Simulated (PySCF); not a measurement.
# The cost of calculations on C11H12O2

C11H12O2 (SMILES CCOC(=O)C=Cc1ccccc1) has 25 atoms, and is taken here as neutral and with spin multiplicity 1. An NMR calculation at the PBE0/pcSseg-2 level (636 basis functions) took 93 s in PySCF, on 2 threads of an Arm Neoverse N1. Every run below took under five minutes.

Neighbour distances: C–O 1.21 to 1.43 Å, C–C 1.34 to 1.51 Å, C–H 1.09 to 1.10 Å. NMR calculations, computed with PySCF 2.14.0 (with in-house routines). Settings: pcSseg-2 (636 functions); density fitting. Each one ran with 2 threads of an Arm Neoverse N1.
- KT3: 54 s; mean C shielding 65.8 ppm, mean H shielding 26.04 ppm, HOMO–LUMO gap 3.26 eV
- PBE0: 93 s; mean C shielding 58.9 ppm, mean H shielding 25.76 ppm, HOMO–LUMO gap 4.94 eV

No ratio is drawn from the two times, since the runs differ in settings.

Times are wall-clock times, each measured once on a host shared with other jobs, which makes it rough. The results hold for the settings shown, and need not be converged.
